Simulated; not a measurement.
# Timings for ZnBSnSiH3: HF and r²SCAN

ZnBSnSiH3 has 7 atoms, and is taken here as neutral and with spin multiplicity 1. A run at the r²SCAN-D4/def2-SVP level (104 basis functions) needed 2.9 s, on 2 threads of an Arm Neoverse V2. Every run below took under a minute.

Neighbour distances include: Sn–Si 3.12 Å, B–Sn 2.23 Å, Zn–Si 2.37 Å, B–Si 1.85 Å. Single points, run with an electronic-structure code. Hardware for each run: 2 threads of an Arm Neoverse V2.
- r²SCAN-D4 (def2-SVP, 104 functions; no search from other starts; core potential): 2.9 s; energy −2309.41872 hartree, HOMO–LUMO gap 2.27 eV
- HF (STO-3G, 62 functions): 11 s; energy −8032.04494 hartree

No ratio is drawn from the two times, since the runs differ in settings.

The r²SCAN-D4/def2-SVP run was launched with `dft run input.yaml --threads 2 --pin off --max-ram 4350MiB --events-out events.jsonl --progress --plain --runs-dir runs`.

Times are wall-clock times, each measured once on a shared host, where other jobs can slow it. The program was a development build of December 2026, and later builds may differ in speed. Unless noted, its times include a search for a lower state from other starts. Results belong to these settings; their convergence is not shown here.
